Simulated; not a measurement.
# What r²SCAN and CCSD(T) cost for C3H8FNSi

C3H8FNSi (SMILES CC=C[SiH](N)F) has 14 atoms, and is taken here as neutral and with spin multiplicity 1. A run at the CCSD(T)/def2-SVP level (128 basis functions) finished in 22 s, on 2 threads of an Intel Xeon at 2.7 GHz. Every run below took under a minute.

Neighbour distances include: Si–F 1.64 Å, Si–N 1.72 Å, Si–C 1.85 Å, C–C 1.34 to 1.50 Å. Single points, run with an electronic-structure code. Each one ran with 2 threads of an Intel Xeon at 2.7 GHz.

| Method | Basis | Energy (hartree) | Correlation energy (hartree) | Wall time | Notes |
| --- | --- | --- | --- | --- | --- |
| MP2 | def2-TZVPP (309 functions) | −562.38844 | −1.08150 | 14 s | 10 frozen orbitals |
| CCSD(T) | def2-SVP (128 functions) | −561.81443 | −0.94235 | 22 s | 10 frozen orbitals |

No ratio is drawn from the two times, since the runs differ in settings.

Another geometry was used too. Neighbour distances include: Si–F 1.62 Å, Si–N 1.72 Å, Si–C 1.87 Å, C–C 1.33 to 1.49 Å. Single point, run with an electronic-structure code. Settings: def2-SVP (128 functions); no search from other starts. r²SCAN-D4 took 2.1 s on 2 threads of an Intel Xeon at 2.7 GHz. Result: energy −562.82405 hartree.

The CCSD(T)/def2-SVP run was launched with `dft run input.yaml --threads 2 --pin off --max-ram 4350MiB --events-out events.jsonl --progress --plain --runs-dir runs`.

Times are wall-clock times, each measured once on a host shared with other jobs, which makes it rough. The times of the program are those of a development build of December 2026. Unless noted, its times include a search for a lower state from other starts. The results hold for the settings shown, and need not be converged.
